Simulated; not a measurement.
# CHPSi: results and run times by method

CHPSi has 4 atoms, and is taken here as neutral and with spin multiplicity 1. A run at the CCSDT(Q)/cc-pVDZ level (55 basis functions) finished in 36 s, on 1 thread of an Arm Neoverse V1.

Neighbour distances: Si–P 2.02 Å, Si–C 1.73 Å, C–H 1.09 Å. Single points, run with an electronic-structure code. Each run used 1 thread of an Arm Neoverse V1.

| Method | Basis | Energy (hartree) | Correlation energy (hartree) | Wall time | Notes |
| --- | --- | --- | --- | --- | --- |
| PBE | cc-pVDZ (55 functions) | −669.02325 | – | 18 s | unrestricted |
| revPBE | cc-pVDZ (55 functions) | −669.24975 | – | 18 s | unrestricted |
| r²SCAN | cc-pVDZ (55 functions) | −669.30089 | – | 45 s | unrestricted |
| HF | cc-pVDZ (55 functions) | −667.95496 | – | 7.0 s | unrestricted |
| B3LYP | cc-pVDZ (55 functions) | −669.40615 | – | 20 s | unrestricted |
| PBE0 | cc-pVDZ (55 functions) | −669.06961 | – | 17 s | unrestricted |
| ωB97M-V | cc-pVDZ (55 functions) | −669.30283 | – | 68 s | unrestricted |
| B2PLYP | cc-pVDZ (55 functions) | −669.06738 | – | 24 s | 11 frozen orbitals; unrestricted |
| RPA@PBE | cc-pVDZ (55 functions) | −668.45063 | −0.55268 | 23 s | 11 frozen orbitals; unrestricted |
| MRCISD+Q(8,8) | cc-pVDZ (55 functions) | −668.29744 | – | 12 s | frozen core |
| CCSDT | STO-3G (24 functions) | −660.42041 | −0.22127 | 3.2 s | 11 frozen orbitals |
| CCSDT(Q) | cc-pVDZ (55 functions) | −668.30349 | −0.39246 | 36 s | 11 frozen orbitals |

On like hardware and at like settings, CCSDT(Q)/cc-pVDZ took about 3.1 times as long as MRCISD+Q(8,8)/cc-pVDZ. No ratio to MRCISD+Q(8,8)/cc-pVDZ is drawn for CCSDT/STO-3G, since the runs differ in settings. ⟨S²⟩ of the unrestricted determinant reaches 1.75, against 0.00 for a pure spin state. The T1 diagnostic reaches 0.069, so coupled cluster is less dependable here than usual.

The CCSDT(Q)/cc-pVDZ run was launched with `dft run in.yaml --threads 1 --pin off --events-out ev --progress --plain --max-ram 2393MiB`.

Times are wall-clock times, each measured once on a host shared with other jobs, which makes it rough. The times of the program are those of a development build of December 2026. Unless noted, its times include a search for a lower state from other starts. The results hold for the settings shown, and need not be converged.
